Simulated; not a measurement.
H3F2 at 2 levels of theory: results, times and hardware

The system is a crystal of composition H3F2. A relaxation of cell and atoms at the r²SCAN level (5 atoms, 18×18×18 k mesh) finished in 5.2 min, on 1 thread of a virtual AMD Turin (Zen 5). Every run below took under ten minutes.

Starting cell: 5 atoms, space group R-3m, edges of 9.156 Å, angles of 14.3°, 8.16 Å³ per atom. Relaxation of cell and atoms, computed with an electronic-structure code. Settings: plane waves to 500 eV with PAW; an 18×18×18 k mesh; no spin polarisation. r²SCAN took 5.2 min on 1 thread of a virtual AMD Turin (Zen 5). Result: relaxed volume 8.30 Å³/atom, no gap.

Another cell: 5 atoms, space group R-3m, edges of 7.174 Å, angles of 24.2°, 10.88 Å³ per atom. Single point with forces and stress, run with an electronic-structure code. Settings: plane waves to 420 eV with PAW; a 6×6×6 k mesh; no spin polarisation. PBE took 1.2 s on 1 thread of an Arm Neoverse V2. Result: no gap, pressure −17.7 GPa, largest force 0.838 eV/Å.

The forces show that the atoms are well away from equilibrium.

The r²SCAN run was launched with:
    dft run input.yaml --threads 1 --pin off --max-ram 3072MiB --backend cpu --events-out ev --progress --plain --runs-dir out

Each time is the wall time of a single run on a shared host, where other jobs can slow it. The times of the program are those of a development build of December 2026. Results belong to these settings; their convergence is not shown here.
